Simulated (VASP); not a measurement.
# What PBE and r²SCAN cost for AcMn

The system is a crystal of composition AcMn. A run at the r²SCAN level (2 atoms, 10×10×10 k mesh) needed 16 min in VASP, with 1 MPI rank on an Intel Xeon (Emerald Rapids).

Cell: 2 atoms, space group Pm-3m, edges of 3.869, 3.869 and 3.866 Å, angles of 90°, 28.93 Å³ per atom. Single points with forces, stress and populations, computed with VASP 6.6.1. Settings: a 10×10×10 k mesh; spin-polarised.
- PBE (plane waves to 500 eV with PAW (Ac, Mn_pv)): 3.2 min with 1 MPI rank on an Intel Xeon; no gap, pressure −0.1 GPa, net moment 3.53 μB
- PBEsol (plane waves to 500 eV with PAW (Ac, Mn_pv)): 3.3 min with 1 MPI rank on an Intel Xeon; no gap, pressure −2.8 GPa, net moment 3.54 μB
- r²SCAN (plane waves to 800 eV with PAW (Ac, Mn_pv); also fields on a grid): 16 min with 1 MPI rank on an Intel Xeon (Emerald Rapids); no gap, pressure 2.5 GPa, net moment 3.91 μB

No ratio to PBE is drawn for r²SCAN, since the runs differ in hardware and settings. The time of r²SCAN includes a first step with PBE, which took 4.1 min.

Each step of the r²SCAN run was launched with `mpirun -np 1 vasp_std > vasp.out`.

Times are wall-clock times, each measured once on a shared host, where other jobs can slow it. The results hold for the settings shown, and need not be converged.
